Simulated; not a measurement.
# Timings for AlBH2F2: r²SCAN and PBE0

AlBH2F2 (SMILES [BH2][Al]([F])[F]) has 6 atoms, and is taken here as neutral and with spin multiplicity 3, which need not be its ground state. A run at the PBE0/def2-TZVPD level (178 basis functions) needed 8.4 s, on 1 thread of an Arm Neoverse V1.

Neighbour distances: Al–F 1.67 Å, Al–B 2.11 Å, B–H 1.20 Å. Single point, run with an electronic-structure code. Settings: def2-TZVPD (178 functions); unrestricted. PBE0 took 8.4 s on 1 thread of an Arm Neoverse V1. Result: energy −467.93135 hartree.

Another geometry was used too. Neighbour distances: Al–F 1.66 Å, Al–B 2.04 Å, B–H 1.17 Å. Single point, run with an electronic-structure code. Settings: def2-SVP (70 functions); unrestricted; no search from other starts. r²SCAN-D4 took 3.3 s on 1 thread of an Arm Neoverse V1. Result: energy −467.77864 hartree.

The PBE0/def2-TZVPD run was launched with `dft run input.yaml --threads 1 --pin off --max-ram 2610MiB --events-out events.jsonl --progress --plain --runs-dir runs`.

Each time is the wall time of a single run on a shared host, where other jobs can slow it. The times of the program are those of a development build of December 2026. Unless noted, its times include a search for a lower state from other starts. The results hold for the settings shown, and need not be converged.
